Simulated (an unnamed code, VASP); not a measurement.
# The cost of calculations on K6F6

The system is a slab of composition K6F6. A run at the HSE06 level (12 atoms, 4×4×1 k mesh) took 31 s in the unnamed code, on one NVIDIA H100 GPU and 2 threads of an AMD EPYC 7R13 (Zen 3).

Cell: 12 atoms, edges of 3.752, 3.752 and 26.265 Å, angles of 90°. Single point with forces, populations and analysis of states, run with the unnamed code. Settings: plane waves to 420 eV with PAW; a 4×4×1 k mesh; no spin polarisation. HSE06 took 31 s on one NVIDIA H100 GPU and 2 threads of an AMD EPYC 7R13 (Zen 3). Result: gap 6.91 eV, largest force 0.069 eV/Å.

Another structure of this composition, at the start: 12 atoms, edges of 3.760, 5.317 and 24.400 Å, angles of 90°. Relaxation of the atoms, run with the unnamed code. Further output: fields on a grid. Settings: plane waves to 500 eV with PAW; a 7×5×1 k mesh; no spin polarisation. r²SCAN took 1.8 min on 1 thread of an AMD EPYC 9R45 (Zen 5). Result: gap 5.50 eV.

Cell: 12 atoms, edges of 3.752, 3.752 and 26.265 Å, angles of 90°. Single point with forces and stress, computed with VASP 6.6.1. Settings: plane waves to 520 eV with PAW (F, K_sv); a 6×6×1 k mesh; no spin polarisation; PBEsol. Result: gap 5.35 eV, largest force 0.033 eV/Å.

The HSE06 run was launched with `dft run in.yaml --threads 2 --pin off --max-ram 30400MiB --runs-dir r --events-out ev --progress --plain --backend cuda --devices 0, --max-vram 18GiB`.

Times are wall-clock times, each measured once on a shared host, where other jobs can slow it. Other jobs may have used the GPU too. The unnamed code was a development build of December 2026, and later builds may differ in speed. Gaps lie between the cell's highest filled and lowest empty level on the k mesh. The results hold for the settings shown, and need not be converged.
